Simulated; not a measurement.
# Timings for CH3FSeSi: LDA and PBE0-DH

CH3FSeSi (SMILES FC1[SiH2][Se]1) has 7 atoms, and is taken here as neutral and with spin multiplicity 3, which need not be its ground state. A run at the PBE0-DH/aug-pcseg-2 level (270 basis functions) took 2.4 min, on 2 threads of an AMD EPYC 7B13 (Zen 3). Every run below took under five minutes.

Neighbour distances include: Si–Se 2.23 Å, C–Se 2.01 Å, Si–C 1.86 Å, C–F 1.36 Å. Single points, computed with an electronic-structure code. Hardware for each run: 2 threads of an AMD EPYC 7B13 (Zen 3).
- LDA (6-31G*, 84 functions; restricted open-shell; density fitting): 3.7 s; energy −2824.72512 hartree
- PBE0-DH (aug-pcseg-2, 270 functions; 16 frozen orbitals; unrestricted; also forces): 2.4 min; energy −2830.05134 hartree

No cost ratio is given, since the runs differ in settings.

The PBE0-DH/aug-pcseg-2 run was launched with `dft run in.yaml --threads 2 --pin off --events-out ev --progress --plain --max-ram 4352MiB`.

Times are wall-clock times, each measured once on a shared host, where other jobs can slow it. The times of the program are those of a development build of December 2026. Unless noted, its times include a search for a lower state from other starts. Results belong to these settings; their convergence is not shown here.
